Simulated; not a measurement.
# C2OS2: results and run times by method

C2OS2 (SMILES O=c1sc1=S) has 5 atoms, and is taken here as neutral and with spin multiplicity 1. A run at the MP2/def2-TZVPP level (177 basis functions) took 17 s, on 1 thread of an Intel Xeon at 2.5 GHz (Skylake/Cascade Lake).

Neighbour distances: C–S 1.62 to 1.90 Å, C–O 1.19 Å, C–C 1.42 Å. Single points, run with an electronic-structure code. Each run used 1 thread of an Intel Xeon at 2.5 GHz (Skylake/Cascade Lake).

| Method | Basis | Energy (hartree) | Correlation energy (hartree) | HOMO–LUMO gap (eV) | Dipole (D) | Wall time | Notes |
| --- | --- | --- | --- | --- | --- | --- | --- |
| PBE0 | def2-TZVPD (206 functions) | −947.40114 | – | 3.40 | 1.29 | 24 s | also forces |
| MP2 | def2-TZVPP (177 functions) | −946.53965 | −0.88752 | – | – | 17 s | 13 frozen orbitals |
| CCSD(T) | def2-SVP (78 functions) | −945.95104 | −0.75734 | – | – | 12 s | 13 frozen orbitals |

No ratio to PBE0/def2-TZVPD is drawn for MP2/def2-TZVPP or CCSD(T)/def2-SVP, since the runs differ in settings.

Another geometry was used too. Neighbour distances: C–S 1.60 to 1.83 Å, C–O 1.17 Å, C–C 1.39 Å. Single point, computed with an electronic-structure code. Settings: def2-SVP (78 functions); no search from other starts. r²SCAN-D4 took 3.6 s on 1 thread of an Intel Xeon at 2.5 GHz (Skylake/Cascade Lake). Result: energy −947.27278 hartree.

The MP2/def2-TZVPP run was launched with `dft run input.yaml --threads 1 --pin off --max-ram 2610MiB --events-out events.jsonl --progress --plain --runs-dir runs`.

Times are wall-clock times, each measured once on a shared host, where other jobs can slow it. The times of the program are those of a development build of December 2026. Unless noted, its times include a search for a lower state from other starts. The results hold for the settings shown, and need not be converged.
